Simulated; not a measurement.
# How long does PBE0 take for Na3Sr3GaAs4?

The system is a periodic cell of composition Na3Sr3GaAs4. A run at the PBE0 level (22 atoms, 6×6×2 k mesh) finished in 6.7 min, on 6 threads of an AMD EPYC 9R45 (Zen 5). Every run below took under ten minutes.

Cell: 22 atoms, space group P6_3mc, edges of 9.600, 9.600 and 7.558 Å, angles of 90°, 90° and 120°, 27.42 Å³ per atom. Single points with forces, stress, DOS, Bader charges, populations and fields on a grid, run with an electronic-structure code. Settings: no spin polarisation. Each run used 6 threads of an AMD EPYC 9R45 (Zen 5).

| Method | Basis | k mesh | Gap (eV) | Pressure (GPa) | Largest force (eV/Å) | Wall time | Notes |
| --- | --- | --- | --- | --- | --- | --- | --- |
| r²SCAN | PAW (an earlier set), 500 eV | 6×6×4 | 0.82 | 0.0 | 0.003 | 2.1 min | also bands on a path |
| PBE0 | PAW (an earlier set), 420 eV | 6×6×2 | 1.66 | 0.1 | 0.022 | 6.7 min |  |

No cost ratio is given, since the runs differ in settings.

Starting cell: 22 atoms, space group P6_3mc, edges of 9.603, 9.603 and 7.530 Å, angles of 90°, 90° and 120°, 27.33 Å³ per atom. Relaxation of cell and atoms, computed with an electronic-structure code. Settings: plane waves to 500 eV with PAW (an earlier set); a 6×6×4 k mesh; no spin polarisation. r²SCAN took 2.5 min on 6 threads of an AMD EPYC 9R45 (Zen 5). Result: relaxed volume 27.42 Å³/atom, gap 0.82 eV.

The PBE0 run was launched with `dft run input.yaml --threads 6 --pin off --max-ram 14336MiB --backend cpu --events-out ev --progress --plain --runs-dir out`.

Times are wall-clock times, each measured once on a shared host, where other jobs can slow it. The times of the program are those of a development build of December 2026. Gaps are read on the k mesh, which can miss the band edges. The results hold for the settings shown, and need not be converged.
